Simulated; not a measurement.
The cost of calculations on C5H8B2

C5H8B2 (SMILES BC1=CC(C)=CB1) has 15 atoms, and is taken here as neutral and with spin multiplicity 1. A run at the CCSD(T)/def2-SVP level (138 basis functions) needed 14 s, on 2 threads of an Intel Xeon 6975P-C (Granite Rapids). Every run below took under a minute.

Neighbour distances: C–C 1.36 to 1.51 Å, B–C 1.53 to 1.60 Å, C–H 1.09 to 1.10 Å, B–H 1.21 Å. Single points, run with an electronic-structure code. Each one ran with 2 threads of an Intel Xeon 6975P-C (Granite Rapids).

Method   Basis                       Energy (hartree)  Correlation energy (hartree)  Wall time  Notes
MP2      def2-TZVPP (329 functions)  −244.37881        −0.98565                      12 s       7 frozen orbitals
CCSD(T)  def2-SVP (138 functions)    −244.04738        −0.91608                      14 s       7 frozen orbitals

No ratio is drawn from the two times, since the runs differ in settings.

Another geometry was used too. Neighbour distances: C–C 1.35 to 1.49 Å, B–C 1.53 to 1.60 Å, C–H 1.08 to 1.09 Å, B–H 1.17 Å. Single point, run with an electronic-structure code. Settings: def2-SVP (138 functions); no search from other starts. r²SCAN-D4 took 1.7 s on 2 threads of an Intel Xeon 6975P-C (Granite Rapids). Result: energy −244.62908 hartree, HOMO–LUMO gap 2.08 eV.

The CCSD(T)/def2-SVP run was launched with:
    dft run input.yaml --threads 2 --pin off --max-ram 5220MiB --events-out events.jsonl --progress --plain --runs-dir runs

Each time is the wall time of a single run on a host shared with other jobs, which makes it rough. The times of the program are those of a development build of December 2026. Unless noted, its times include a search for a lower state from other starts. Results belong to these settings; their convergence is not shown here.
